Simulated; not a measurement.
# Timings for CH2FSiZn: HF and r²SCAN

CH2FSiZn (SMILES [F][Zn-]1[CH][SiH+]1) has 6 atoms, and is taken here as neutral and with spin multiplicity 2. A run at the r²SCAN-D4/def2-SVP level (87 basis functions) finished in 3.0 s, on 2 threads of an Intel Xeon at 2.7 GHz. Every run below took under a minute.

Neighbour distances include: Zn–Si 2.64 Å, Zn–F 1.76 Å, Zn–C 1.98 Å, Si–C 1.80 Å. Single points, run with an electronic-structure code. Settings: unrestricted. Hardware for each run: 2 threads of an Intel Xeon at 2.7 GHz.
- r²SCAN-D4 (def2-SVP, 87 functions; no search from other starts): 3.0 s; energy −2207.36723 hartree
- HF (STO-3G, 39 functions): 12 s; energy −2179.52632 hartree

No ratio is drawn from the two times, since the runs differ in settings. ⟨S²⟩ of the unrestricted determinant reaches 2.36, against 0.75 for a pure spin state.

The r²SCAN-D4/def2-SVP run was launched with `dft run input.yaml --threads 2 --pin off --max-ram 4350MiB --events-out events.jsonl --progress --plain --runs-dir runs`.

Times are wall-clock times, each measured once on a host shared with other jobs, which makes it rough. The times of the program are those of a development build of December 2026. Unless noted, its times include a search for a lower state from other starts. The results hold for the settings shown, and need not be converged.
